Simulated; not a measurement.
# The cost of calculations on BSiH3O4Cl2

BSiH3O4Cl2 (SMILES OB(O)O[Si](O)(Cl)Cl) has 11 atoms, and is taken here as neutral and with spin multiplicity 3, which need not be its ground state. A run at the PBE0/def2-SVPD level (214 basis functions) finished in 80 s, on 2 threads of an Arm Neoverse V1. Every run below took under five minutes.

Neighbour distances: Si–Cl 2.04 Å, Si–O 1.63 to 1.66 Å, B–O 1.35 to 1.37 Å, O–H 0.96 to 0.97 Å. Single point, computed with an electronic-structure code. Settings: def2-SVPD (214 functions); unrestricted. PBE0 took 80 s on 2 threads of an Arm Neoverse V1. Result: energy −1536.18822 hartree.

Another geometry was used too. Neighbour distances: Si–Cl 1.99 to 2.00 Å, Si–O 1.62 to 1.63 Å, B–O 1.35 to 1.36 Å, O–H 0.96 Å. Single point, run with an electronic-structure code. Settings: def2-SVP (139 functions); unrestricted; no search from other starts. r²SCAN-D4 took 10 s on 2 threads of an Arm Neoverse V1. Result: energy −1536.65424 hartree.

The PBE0/def2-SVPD run was launched with `dft run input.yaml --threads 2 --pin off --max-ram 6090MiB --events-out events.jsonl --progress --plain --runs-dir runs`.

Each time is the wall time of a single run on a shared host, where other jobs can slow it. The times of the program are those of a development build of December 2026. Unless noted, its times include a search for a lower state from other starts. The results hold for the settings shown, and need not be converged.
